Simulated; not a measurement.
# What PBE and CCSD(T) cost for CH2NS

CH2NS has 5 atoms, and is taken here as neutral and with spin multiplicity 2. A run at the CCSD(T)/def2-TZVPP level (132 basis functions) needed 58 s, on 2 threads of an Intel Xeon at 2.5 GHz.

Neighbour distances: C–S 1.77 Å, C–N 1.24 Å, S–H 1.34 Å, C–H 1.10 Å. Single points, computed with an electronic-structure code. Settings: def2-TZVPP (132 functions); unrestricted. Each run used 2 threads of an Intel Xeon at 2.5 GHz.
- PBE-D4: 5.5 s; energy −491.95039 hartree
- r²SCAN-D4: 8.5 s; energy −492.15280 hartree
- B3LYP-D4: 6.5 s; energy −492.25515 hartree
- PBE0-D4: 6.5 s; energy −491.98217 hartree
- ωB97M-V: 14 s; energy −492.17153 hartree
- CCSD(T) (7 frozen orbitals): 58 s; energy −491.56378 hartree, correlation energy −0.54903 hartree

No ratio to PBE-D4 is drawn for the higher levels, because of different settings or searches for a lower state. ⟨S²⟩ of the unrestricted determinant reaches 0.93, against 0.75 for a pure spin state.

The CCSD(T) run was launched with `dft run in.yaml --threads 2 --pin off --events-out ev --progress --plain --max-ram 4352MiB`.

Times are wall-clock times, each measured once on a host shared with other jobs, which makes it rough. The times of the program are those of a development build of December 2026. Unless noted, its times include a search for a lower state from other starts. Results belong to these settings; their convergence is not shown here.
